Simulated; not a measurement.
# Timings for Rh2CuSi: PBE and r²SCAN

The system is a crystal of composition Rh2CuSi. A relaxation of cell and atoms at the r²SCAN level (4 atoms, 14×14×14 k mesh) finished in 97 s, on 1 thread of an Arm Neoverse V1. Every run below took under five minutes.

Starting cell: 4 atoms, space group Fm-3m, edges of 4.170 Å, angles of 60°, 12.82 Å³ per atom. Relaxations of cell and atoms, run with an electronic-structure code. Settings: a 14×14×14 k mesh; no spin polarisation. Each run used 1 thread of an Arm Neoverse V1.

| Method | Basis | Relaxed volume (Å³/atom) | Gap (eV) | Wall time |
| --- | --- | --- | --- | --- |
| PBE | PAW, 420 eV | 12.80 | none | 30 s |
| r²SCAN | PAW, 500 eV | 12.45 | none | 97 s |

No ratio is drawn from the two times, since the runs differ in settings.

The r²SCAN run was launched with `dft run input.yaml --threads 1 --pin off --max-ram 2560MiB --backend cpu --events-out ev --progress --plain --runs-dir out`.

Times are wall-clock times, each measured once on a host shared with other jobs, which makes it rough. The times of the program are those of a development build of December 2026. Results belong to these settings; their convergence is not shown here.
